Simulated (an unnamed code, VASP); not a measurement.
How long does B3LYP take for Au?

The system is a crystal of composition Au. A relaxation of cell and atoms at the B3LYP level (2 atoms, 6×6×3 k mesh) finished in 30 s in the unnamed code, on one NVIDIA H100 GPU and 2 threads of an AMD EPYC 7R13 (Zen 3).

Starting cell: 2 atoms, space group P6_3/mmc, edges of 2.900, 2.900 and 4.880 Å, angles of 90°, 90° and 120°, 17.77 Å³ per atom. Relaxations of cell and atoms, run with the unnamed code. Settings: no spin polarisation.

Method   Basis        k mesh    Relaxed volume (Å³/atom)  Gap (eV)  Wall time  Hardware                                            Notes
PBE      PAW, 420 eV  11×11×6   18.00                     none      15 s       2 threads, AMD EPYC (Zen 3)
r²SCAN   PAW, 500 eV  18×18×10  17.60                     none      97 s       1 thread, Arm Neoverse V1                           also fields on a grid
HF       PAW, 420 eV  6×6×3     20.71                     –         37 s       1 × NVIDIA H100 + 2 threads, AMD EPYC 7R13 (Zen 3)
B3LYP    PAW, 420 eV  6×6×3     19.30                     none      30 s       1 × NVIDIA H100 + 2 threads, AMD EPYC 7R13 (Zen 3)
PBE0     PAW, 420 eV  6×6×3     17.96                     none      25 s       1 × NVIDIA H100 + 2 threads, AMD EPYC 7R13 (Zen 3)
PBEsol0  PAW, 420 eV  6×6×3     17.04                     none      37 s       1 × NVIDIA H100 + 2 threads, AMD EPYC 7R13 (Zen 3)

No ratio to PBE is drawn for the higher levels, since the runs differ in hardware and settings.

The cell is the same as at the start above. Single points with forces and stress, computed with VASP 6.6.1. Settings: plane waves to 520 eV with PAW (Au); no spin polarisation.

Method  k mesh   Gap (eV)  Pressure (GPa)  Hardware
LDA     11×11×6  none      −10.4           1 MPI rank, Intel Xeon Platinum 8259CL (Cascade Lake)
r²SCAN  11×11×6  none      −1.4            1 MPI rank, Intel Xeon Platinum 8259CL (Cascade Lake)
B3LYP   6×6×3    none      10.5            1 MPI rank, AMD EPYC 7R13 (Zen 3)

Each step of the B3LYP (VASP) run was launched with:
    mpirun -np 1 vasp_std > vasp.out

Each time is the wall time of a single run on a shared host, where other jobs can slow it. Other jobs may have used the GPU too. The times of the unnamed code are those of a development build of December 2026. The results hold for the settings shown, and need not be converged.
